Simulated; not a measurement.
# What HF and r²SCAN cost for C3H11NO2Si

C3H11NO2Si (SMILES CN[SiH](OC)OC) has 18 atoms, and is taken here as neutral and with spin multiplicity 1. A run at the r²SCAN-D4/def2-SVP level (157 basis functions) needed 2.5 s, on 4 threads of an Arm Neoverse V1. Every run below took under ten seconds.

Neighbour distances include: Si–O 1.62 to 1.63 Å, Si–N 1.72 Å, C–O 1.40 Å, C–N 1.44 Å. Single points, run with an electronic-structure code. Each run used 4 threads of an Arm Neoverse V1.

| Method | Basis | Energy (hartree) | Wall time | Notes |
| --- | --- | --- | --- | --- |
| r²SCAN-D4 | def2-SVP (157 functions) | −615.16587 | 2.5 s | no search from other starts |
| HF | STO-3G (50 functions) | −605.70730 | 0.22 s |  |

No ratio is drawn from the two times, since the runs differ in settings.

The r²SCAN-D4/def2-SVP run was launched with `dft run input.yaml --threads 4 --pin off --max-ram 7830MiB --events-out events.jsonl --progress --plain --runs-dir runs`.

Each time is the wall time of a single run on a host shared with other jobs, which makes it rough. The times of the program are those of a development build of December 2026. Unless noted, its times include a search for a lower state from other starts. Results belong to these settings; their convergence is not shown here.
